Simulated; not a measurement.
# What PBE and CCSD(T) cost for Si4H7

Si4H7 has 11 atoms, and is taken here with a charge of −1 and with spin multiplicity 1. A run at the CCSD(T)/def2-TZVPD level (235 basis functions) took 4.3 min, on 4 threads of an Arm Neoverse V2, building on an earlier run. Every run below took under five minutes.

Neighbour distances: Si–Si 2.37 to 2.41 Å, Si–H 1.50 to 1.53 Å. Single points, run with an electronic-structure code. Settings: no search from other starts. Hardware for each run: 4 threads of an Arm Neoverse V2.

| Method | Basis | Energy (hartree) | Correlation energy (hartree) | HOMO–LUMO gap (eV) | Wall time | Notes |
| --- | --- | --- | --- | --- | --- | --- |
| PBE-D4 | def2-TZVPD (235 functions) | −1161.65305 | – | 2.92 | 2.5 s | started from an earlier run |
| revPBE-D4 | def2-TZVPD (235 functions) | −1162.04311 | – | 2.93 | 2.8 s | started from an earlier run |
| r²SCAN-D4 | def2-TZVPD (235 functions) | −1162.13596 | – | 3.27 | 5.5 s | started from an earlier run |
| HF | 6-31G (66 functions) | −1159.57807 | – | 9.59 | 0.30 s |  |
| LC-ωPBE | def2-TZVPD (235 functions) | −1161.86609 | – | 7.99 | 3.6 s | started from an earlier run |
| PBE0-D4 | def2-TZVPD (235 functions) | −1161.76589 | – | 4.37 | 3.9 s | started from an earlier run |
| ωB97M-V | def2-TZVPD (235 functions) | −1162.13040 | – | 7.09 | 14 s | started from an earlier run |
| B2PLYP | def2-TZVPD (235 functions) | −1161.73259 | – | – | 7.0 s | 20 frozen orbitals; started from an earlier run |
| RPA@PBE | def2-TZVPD (235 functions) | −1160.71963 | −0.95816 | – | 6.0 s | 20 frozen orbitals; started from an earlier run |
| CCSD(T) | def2-TZVPD (235 functions) | −1160.42256 | −0.59499 | – | 4.3 min | 20 frozen orbitals; started from an earlier run |

No ratio to PBE-D4/def2-TZVPD is drawn for the higher levels, because of a start from an earlier run.

The CCSD(T)/def2-TZVPD run was launched with `dft run in.yaml --threads 4 --pin off --events-out ev --progress --plain --max-ram 3916MiB`.

Times are wall-clock times, each measured once on a shared host, where other jobs can slow it. The program was a development build of December 2026, and later builds may differ in speed. Results belong to these settings; their convergence is not shown here.
